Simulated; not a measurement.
# What r²SCAN and PBE0 cost for C4H5BrO3

C4H5BrO3 (SMILES O=COC(=O)CCBr) has 13 atoms, and is taken here as neutral and with spin multiplicity 3, which need not be its ground state. A run at the PBE0/def2-SVPD level (230 basis functions) finished in 30 s, on 4 threads of an Arm Neoverse V1. Every run below took under a minute.

Neighbour distances: C–Br 1.95 Å, C–O 1.19 to 1.39 Å, C–C 1.50 to 1.51 Å, C–H 1.10 to 1.11 Å. Single point, run with an electronic-structure code. Settings: def2-SVPD (230 functions); unrestricted. PBE0 took 30 s on 4 threads of an Arm Neoverse V1. Result: energy −2953.81887 hartree.

Another geometry was used too. Neighbour distances: C–Br 1.95 Å, C–O 1.18 to 1.38 Å, C–C 1.51 to 1.52 Å, C–H 1.09 to 1.10 Å. Single point, run with an electronic-structure code. Settings: def2-SVP (155 functions); unrestricted; no search from other starts. r²SCAN-D4 took 6.3 s on 4 threads of an Arm Neoverse V1. Result: energy −2954.31779 hartree.

The PBE0/def2-SVPD run was launched with `dft run input.yaml --threads 4 --pin off --max-ram 7830MiB --events-out events.jsonl --progress --plain --runs-dir runs`.

Times are wall-clock times, each measured once on a host shared with other jobs, which makes it rough. The times of the program are those of a development build of December 2026. Unless noted, its times include a search for a lower state from other starts. Results belong to these settings; their convergence is not shown here.
